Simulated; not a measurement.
# CH7GaO at 2 levels of theory: results, times and hardware

CH7GaO has 10 atoms, and is taken here as neutral and with spin multiplicity 1. A geometry optimisation at the r²SCAN-D4/def2-SVP level (95 basis functions) finished in 25 s, on 2 threads of an Arm Neoverse V2. Every run below took under a minute.

Neighbour distances at the start include: Ga–O 1.84 Å, C–O 1.40 Å, Ga–H 1.55 to 1.56 Å, C–H 1.11 Å. No bond of normal length joins CH5GaO and H2, which come within 2.28 Å. Geometry optimisation, run with an electronic-structure code. Settings: def2-SVP (95 functions). r²SCAN-D4 took 25 s on 2 threads of an Arm Neoverse V2. Result: energy −2041.94689 hartree, dipole 1.21 D.

Neighbour distances at the start include: Ga–O 1.80 Å, C–O 1.42 Å, Ga–H 1.57 to 1.58 Å, C–H 1.11 to 1.12 Å. No bond of normal length joins CH5GaO and H2, which come within 2.22 Å. Geometry optimisation, computed with an electronic-structure code. Settings: def2-SVP (95 functions). BLYP took 58 s on 2 threads of an Arm Neoverse V1. Result: energy −2042.03930 hartree, dipole 1.43 D.

The r²SCAN-D4 run was launched with `dft run input.yaml --threads 2 --pin off --max-ram 3072MiB --backend cpu --events-out ev --progress --plain --runs-dir out`.

Times are wall-clock times, each measured once on a host shared with other jobs, which makes it rough. The times of the program are those of a development build of December 2026. Unless noted, its times include a search for a lower state from other starts. The results hold for the settings shown, and need not be converged.
